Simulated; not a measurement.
# What PBE0 and CCSD(T) cost for ZnSnH3Cl

ZnSnH3Cl has 6 atoms, and is taken here as neutral and with spin multiplicity 1. A run at the CCSD(T)/def2-TZVP level (153 basis functions) finished in 61 s, on 2 threads of an Intel Xeon Platinum 8259CL (Cascade Lake). Every run below took under five minutes.

Neighbour distances include: Zn–Sn 3.07 Å, Sn–Cl 2.69 Å, Zn–Cl 2.36 Å, Sn–H 1.81 to 1.97 Å. Single points, run with an electronic-structure code. Settings: core potential. Each one ran with 2 threads of an Intel Xeon Platinum 8259CL (Cascade Lake).

| Method | Basis | Energy (hartree) | Correlation energy (hartree) | HOMO–LUMO gap (eV) | Dipole (D) | Wall time | Notes |
| --- | --- | --- | --- | --- | --- | --- | --- |
| PBE0 | def2-TZVPD (180 functions) | −2455.35144 | – | 5.10 | 2.32 | 7.5 s | also forces |
| CCSD(T) | def2-TZVP (153 functions) | −2453.60279 | −1.15814 | – | – | 61 s | 14 frozen orbitals |

No cost ratio is given, since the runs differ in settings.

The CCSD(T)/def2-TZVP run was launched with `dft run input.yaml --threads 2 --pin off --max-ram 4350MiB --events-out events.jsonl --progress --plain --runs-dir runs`.

Each time is the wall time of a single run on a host shared with other jobs, which makes it rough. The program was a development build of December 2026, and later builds may differ in speed. Unless noted, its times include a search for a lower state from other starts. Results belong to these settings; their convergence is not shown here.
